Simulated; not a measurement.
# CaY3Os: results and run times by method

The system is a crystal of composition CaY3Os. A run at the r²SCAN level (5 atoms, 10×10×10 k mesh) finished in 1.8 min, on 1 thread of an Arm Neoverse V1. Every run below took under five minutes.

Starting cell: 5 atoms, space group I4mm, edges of 6.581 Å, angles of 140.2°, 140.2° and 57.5°, 23.15 Å³ per atom. Relaxation of cell and atoms, computed with an electronic-structure code. Settings: plane waves to 420 eV with PAW; a 5×5×5 k mesh; no spin polarisation. PBE took 75 s on 1 thread of an Arm Neoverse V1. Result: relaxed volume 31.33 Å³/atom, no gap.

Another cell: 5 atoms, space group I4mm, edges of 7.741 Å, angles of 144.3°, 144.3° and 51.3°, 31.39 Å³ per atom. Single point with forces and stress, run with an electronic-structure code. Settings: plane waves to 500 eV with PAW; a 10×10×10 k mesh; no spin polarisation. r²SCAN took 1.8 min on 1 thread of an Arm Neoverse V1. Result: no gap, pressure −0.4 GPa, largest force 0.313 eV/Å.

The r²SCAN run was launched with `dft run input.yaml --threads 1 --pin off --max-ram 2560MiB --backend cpu --events-out ev --progress --plain --runs-dir out`.

Each time is the wall time of a single run on a shared host, where other jobs can slow it. The times of the program are those of a development build of December 2026. Results belong to these settings; their convergence is not shown here.
